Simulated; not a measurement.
# Timings for Si3PH3: HF and r²SCAN

Si3PH3 (SMILES [Si]1#[Si]P[SiH2]1) has 7 atoms, and is taken here as neutral and with spin multiplicity 1. A run at the r²SCAN-D4/def2-SVP level (87 basis functions) took 2.6 s, on 1 thread of an Arm Neoverse V2. Every run below took under ten seconds.

Neighbour distances: Si–P 2.26 to 2.32 Å, Si–Si 2.32 Å, P–H 1.38 Å, Si–H 1.47 Å. Single points, computed with an electronic-structure code. Each run used 1 thread of an Arm Neoverse V2.

| Method | Basis | Energy (hartree) | HOMO–LUMO gap (eV) | Wall time | Notes |
| --- | --- | --- | --- | --- | --- |
| r²SCAN-D4 | def2-SVP (87 functions) | −1211.07052 | 1.08 | 2.6 s | no search from other starts |
| HF | STO-3G (39 functions) | −1195.33811 | – | 0.22 s |  |

No ratio is drawn from the two times, since the runs differ in settings.

The r²SCAN-D4/def2-SVP run was launched with `dft run input.yaml --threads 1 --pin off --max-ram 2610MiB --events-out events.jsonl --progress --plain --runs-dir runs`.

Times are wall-clock times, each measured once on a shared host, where other jobs can slow it. The times of the program are those of a development build of December 2026. Unless noted, its times include a search for a lower state from other starts. The results hold for the settings shown, and need not be converged.
